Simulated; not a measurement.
# Timings for C3Si6: PBE, CCSD(T) and more

C3Si6 has 9 atoms, and is taken here as neutral and with spin multiplicity 1. A run at the CCSD(T)/def2-SVP level (150 basis functions) needed 27 s, on 4 threads of an Arm Neoverse V1, building on an earlier run. Every run below took under a minute.

Neighbour distances: Si–Si 2.31 to 2.55 Å, Si–C 1.80 to 2.27 Å, C–C 1.45 to 1.46 Å. Single points, computed with an electronic-structure code. Settings: no search from other starts; started from an earlier run. Hardware for each run: 4 threads of an Arm Neoverse V1.
- PBE-D4 (def2-TZVP, 315 functions; also forces): 8.5 s; energy −1850.18590 hartree, HOMO–LUMO gap 1.25 eV, dipole 1.01 D
- revPBE-D4 (def2-TZVP, 315 functions): 7.5 s; energy −1850.85045 hartree, HOMO–LUMO gap 1.26 eV
- r²SCAN-D4 (def2-TZVP, 315 functions): 16 s; energy −1850.92979 hartree, HOMO–LUMO gap 1.38 eV
- CAM-B3LYP-D4 (def2-TZVP, 315 functions): 22 s; energy −1851.06946 hartree, HOMO–LUMO gap 4.15 eV
- PBE0-D4 (def2-TZVP, 315 functions): 19 s; energy −1850.30406 hartree, HOMO–LUMO gap 2.43 eV
- CCSD(T) (def2-SVP, 150 functions; 33 frozen orbitals): 27 s; energy −1847.27046 hartree, correlation energy −1.04609 hartree

No ratio to PBE-D4/def2-TZVP is drawn for the higher levels, since the runs differ in settings.

The CCSD(T)/def2-SVP run was launched with `dft run in.yaml --threads 4 --pin off --events-out ev --progress --plain --max-ram 4787MiB`.

Times are wall-clock times, each measured once on a shared host, where other jobs can slow it. The times of the program are those of a development build of December 2026. Results belong to these settings; their convergence is not shown here.
